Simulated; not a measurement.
# NaB2H3S at 6 levels of theory: results, times and hardware

NaB2H3S (SMILES BS[BH][Na]) has 7 atoms, and is taken here as neutral and with spin multiplicity 1. A run at the CCSD(T)/def2-TZVPP level (178 basis functions) needed 50 s, on 2 threads of an Arm Neoverse V2.

Neighbour distances: B–S 1.79 to 1.83 Å, Na–B 2.48 Å, B–H 1.19 to 1.21 Å. Single points, run with an electronic-structure code. Settings: def2-TZVPP (178 functions). Each run used 2 threads of an Arm Neoverse V2.

| Method | Energy (hartree) | Correlation energy (hartree) | HOMO–LUMO gap (eV) | Wall time | Notes |
| --- | --- | --- | --- | --- | --- |
| PBE-D4 | −611.61583 | – | – | 2.4 s |  |
| r²SCAN-D4 | −611.89196 | – | – | 4.3 s |  |
| B3LYP-D4 | −612.04234 | – | – | 3.2 s |  |
| PBE0-D4 | −611.67556 | – | 3.41 | 2.8 s |  |
| ωB97M-V | −611.91931 | – | – | 9.5 s |  |
| CCSD(T) | −611.12218 | −0.62048 | – | 50 s | 8 frozen orbitals |

At the same numerical settings on the same kind of machine, r²SCAN-D4 took about 1.8 times as long as PBE-D4, ωB97M-V about 4.0 times and CCSD(T) about 21 times.

The CCSD(T) run was launched with `dft run in.yaml --threads 2 --pin off --events-out ev --progress --plain --max-ram 4352MiB`.

Each time is the wall time of a single run on a shared host, where other jobs can slow it. The times of the program are those of a development build of December 2026. Unless noted, its times include a search for a lower state from other starts. Results belong to these settings; their convergence is not shown here.
